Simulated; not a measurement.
# Si2HBrCl: results and run times by method

Si2HBrCl has 5 atoms, and is taken here with a charge of +1 and with spin multiplicity 1. A run at the r²SCAN-D4/def2-SVP level (91 basis functions) finished in 1.4 s, on 2 threads of an Intel Xeon Platinum 8375C (Ice Lake). Every run below took under ten seconds.

Neighbour distances: Si–Br 2.20 Å, Si–Cl 2.25 Å, Si–H 1.48 Å. Single points, run with an electronic-structure code. Each run used 2 threads of an Intel Xeon Platinum 8375C (Ice Lake).
- r²SCAN-D4 (def2-SVP, 91 functions; no search from other starts): 1.4 s; energy −3612.92086 hartree, HOMO–LUMO gap 2.46 eV
- HF (STO-3G, 46 functions): 0.28 s; energy −3570.90200 hartree

No cost ratio is given, since the runs differ in settings.

The r²SCAN-D4/def2-SVP run was launched with `dft run input.yaml --threads 2 --pin off --max-ram 4350MiB --events-out events.jsonl --progress --plain --runs-dir runs`.

Each time is the wall time of a single run on a shared host, where other jobs can slow it. The times of the program are those of a development build of December 2026. Unless noted, its times include a search for a lower state from other starts. The results hold for the settings shown, and need not be converged.
